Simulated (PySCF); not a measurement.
# CH6BF2OP at 4 levels of theory: results, times and hardware

CH6BF2OP (SMILES FC(F)O[BH2-][PH3+]) has 12 atoms, and is taken here as neutral and with spin multiplicity 1. An NMR calculation at the B3LYP/pcSseg-1 level (139 basis functions) finished in 10 s in PySCF, on 1 thread of an Arm Neoverse V2. Every run below took under a minute.

Neighbour distances include: B–P 2.03 Å, C–F 1.34 to 1.38 Å, C–O 1.33 Å, B–O 1.44 Å. NMR calculations, run with PySCF 2.14.0 (with in-house routines). Settings: pcSseg-1 (139 functions); density fitting. Each run used 1 thread of an Arm Neoverse V2.

| Method | Mean C shielding (ppm) | Mean H shielding (ppm) | HOMO–LUMO gap (eV) | Wall time | Notes |
| --- | --- | --- | --- | --- | --- |
| KT3 | 60.4 | 27.24 | 5.94 | 14 s |  |
| PBE | 51.2 | 27.00 | 5.84 | 15 s |  |
| B3LYP | 52.8 | 27.34 | 7.76 | 10 s |  |
| PBE0 | 60.0 | 27.17 | 8.20 | 17 s | also field gradients and fields on a grid |

On like hardware and at like settings, B3LYP took about 0.72 times as long as PBE. A ratio under one can come from fewer iterations or a quieter host. No ratio to PBE is drawn for PBE0, since the runs differ in settings.

Each time is the wall time of a single run on a host shared with other jobs, which makes it rough. Results belong to these settings; their convergence is not shown here.
